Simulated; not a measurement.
# What PBE and r²SCAN cost for TiW2N3

The system is a crystal of composition TiW2N3. A run at the r²SCAN level (6 atoms, 12×12×12 k mesh) took 9.9 min, on 1 thread of an Intel Xeon at 2.5 GHz (Skylake/Cascade Lake).

Cell: 6 atoms, space group R32, edges of 4.018 Å, angles of 76.4°, 10.02 Å³ per atom. Single points with forces, stress, bands on a path, DOS, Bader charges and populations, run with an electronic-structure code. Settings: a 12×12×12 k mesh; no spin polarisation. Each run used 1 thread of an Intel Xeon at 2.5 GHz (Skylake/Cascade Lake).
- PBE (plane waves to 420 eV with PAW; also fields on a grid): 6.4 min; no gap, pressure 0.0 GPa, largest force 0.005 eV/Å
- r²SCAN (plane waves to 500 eV with PAW): 9.9 min; no gap, pressure −4.9 GPa, largest force 0.019 eV/Å

No cost ratio is given, since the runs differ in settings.

The r²SCAN run was launched with `dft run input.yaml --threads 1 --pin off --max-ram 2560MiB --backend cpu --events-out ev --progress --plain --runs-dir out`.

Times are wall-clock times, each measured once on a shared host, where other jobs can slow it. The program was a development build of December 2026, and later builds may differ in speed. Results belong to these settings; their convergence is not shown here.
